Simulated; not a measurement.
# Timings for B3N3: PBE, CCSD(T) and more

B3N3 has 6 atoms, and is taken here with a charge of +1 and with spin multiplicity 2. A run at the CCSD(T)/def2-TZVPP level (186 basis functions) needed 43 s, on 4 threads of an Arm Neoverse V1, building on an earlier run. Every run below took under a minute.

Neighbour distances: B–N 1.36 Å, B–B 1.89 Å. Single points, run with an electronic-structure code. Settings: unrestricted; no search from other starts; started from an earlier run. Each one ran with 4 threads of an Arm Neoverse V1.
- PBE-D4 (def2-TZVP, 186 functions): 5.5 s; energy −238.24100 hartree
- r²SCAN-D4 (def2-TZVP, 186 functions): 12 s; energy −238.40267 hartree
- PBE0-D4 (def2-TZVP, 186 functions): 6.5 s; energy −238.24199 hartree
- CCSD(T) (def2-TZVPP, 186 functions; 6 frozen orbitals): 43 s; energy −238.00246 hartree, correlation energy −0.83872 hartree

No ratio to PBE-D4/def2-TZVP is drawn for r²SCAN-D4/def2-TZVP, PBE0-D4/def2-TZVP or CCSD(T)/def2-TZVPP, because of different settings or a start from an earlier run.

The CCSD(T)/def2-TZVPP run was launched with `dft run in.yaml --threads 4 --pin off --events-out ev --progress --plain --max-ram 3916MiB`.

Each time is the wall time of a single run on a shared host, where other jobs can slow it. The times of the program are those of a development build of December 2026. Results belong to these settings; their convergence is not shown here.
